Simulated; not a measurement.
How long does r²SCAN take for TlSn?

The system is a crystal of composition TlSn. A relaxation of cell and atoms at the r²SCAN level (2 atoms, 7×7×6 k mesh) finished in 36 s, on 2 threads of an Arm Neoverse V1. Every run below took under ten minutes.

Starting cell: 2 atoms, space group P4/mmm, edges of 3.615, 3.615 and 4.375 Å, angles of 90°, 28.58 Å³ per atom. Relaxations of cell and atoms, computed with an electronic-structure code. Settings: no spin polarisation.

Method  Basis        k mesh    Relaxed volume (Å³/atom)  Gap (eV)  Wall time  Hardware
PBE     PAW, 420 eV  7×7×6     29.39                     none      15 s       2 threads, Arm Neoverse V1
PBEsol  PAW, 420 eV  7×7×6     27.35                     none      17 s       2 threads, Arm Neoverse V1
r²SCAN  PAW, 500 eV  7×7×6     28.63                     none      36 s       2 threads, Arm Neoverse V1
r²SCAN  PAW, 500 eV  16×16×12  28.84                     none      7.4 min    1 thread, Arm Neoverse V2

No ratio to PBE is drawn for r²SCAN (7×7×6 mesh) or r²SCAN (16×16×12 mesh), since the runs differ in hardware or settings.

The r²SCAN (7×7×6 mesh) run was launched with:
    dft run input.yaml --threads 2 --pin off --max-ram 5632MiB --backend cpu --events-out ev --progress --plain --runs-dir out

Each time is the wall time of a single run on a shared host, where other jobs can slow it. The program was a development build of December 2026, and later builds may differ in speed. Results belong to these settings; their convergence is not shown here.
